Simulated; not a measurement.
# AlSiH5O: results and run times by method

AlSiH5O (SMILES O[SiH2][AlH2]) has 8 atoms, and is taken here as neutral and with spin multiplicity 1. A run at the CCSD(T)/def2-TZVPP level (185 basis functions) took 46 s, on 2 threads of an Arm Neoverse N1. Every run below took under a minute.

Neighbour distances include: Al–Si 2.46 Å, Si–O 1.66 Å, Si–H 1.50 Å, Al–H 1.59 Å. Single points, run with an electronic-structure code. Hardware for each run: 2 threads of an Arm Neoverse N1.

| Method | Basis | Energy (hartree) | Correlation energy (hartree) | HOMO–LUMO gap (eV) | Dipole (D) | Wall time | Notes |
| --- | --- | --- | --- | --- | --- | --- | --- |
| BLYP-D4 | def2-TZVPP (185 functions) | −610.20679 | – | 3.54 | – | 2.8 s |  |
| revPBE-D4 | def2-TZVPP (185 functions) | −610.08822 | – | 3.61 | – | 2.8 s |  |
| B97M-V | def2-TZVPP (185 functions) | −610.06443 | – | 3.89 | – | 14 s |  |
| r²SCAN-D4 | def2-TZVPP (185 functions) | −610.12088 | – | 4.05 | 1.09 | 7.5 s | also forces |
| BHLYP-D4 | def2-TZVPP (185 functions) | −610.18806 | – | 7.21 | – | 4.0 s |  |
| HSE06-D4 | def2-TZVPP (185 functions) | −609.87985 | – | 4.64 | – | 4.3 s |  |
| PBE0-D4 | def2-TZVPP (185 functions) | −609.89674 | – | 5.40 | – | 4.0 s |  |
| PBE-QIDH | def2-TZVPP (185 functions) | −609.70987 | – | – | – | 7.0 s | 11 frozen orbitals |
| MP2 | def2-QZVPP (347 functions) | −609.20160 | −0.48266 | – | – | 21 s | 11 frozen orbitals |
| RPA@PBE | def2-TZVPP (185 functions) | −609.45368 | −0.79878 | – | – | 6.5 s | 11 frozen orbitals |
| CCSD(T) | def2-TZVPP (185 functions) | −609.20109 | −0.50232 | – | – | 46 s | 11 frozen orbitals |

On like hardware and at like settings, PBE-QIDH/def2-TZVPP took about 2.5 times as long as BLYP-D4/def2-TZVPP, RPA@PBE/def2-TZVPP about 2.3 times and CCSD(T)/def2-TZVPP about 16 times. No ratio to BLYP-D4/def2-TZVPP is drawn for r²SCAN-D4/def2-TZVPP or MP2/def2-QZVPP, since the runs differ in settings.

The CCSD(T)/def2-TZVPP run was launched with `dft run in.yaml --threads 2 --pin off --events-out ev --progress --plain --max-ram 4352MiB`.

Each time is the wall time of a single run on a shared host, where other jobs can slow it. The times of the program are those of a development build of December 2026. Unless noted, its times include a search for a lower state from other starts. Results belong to these settings; their convergence is not shown here.
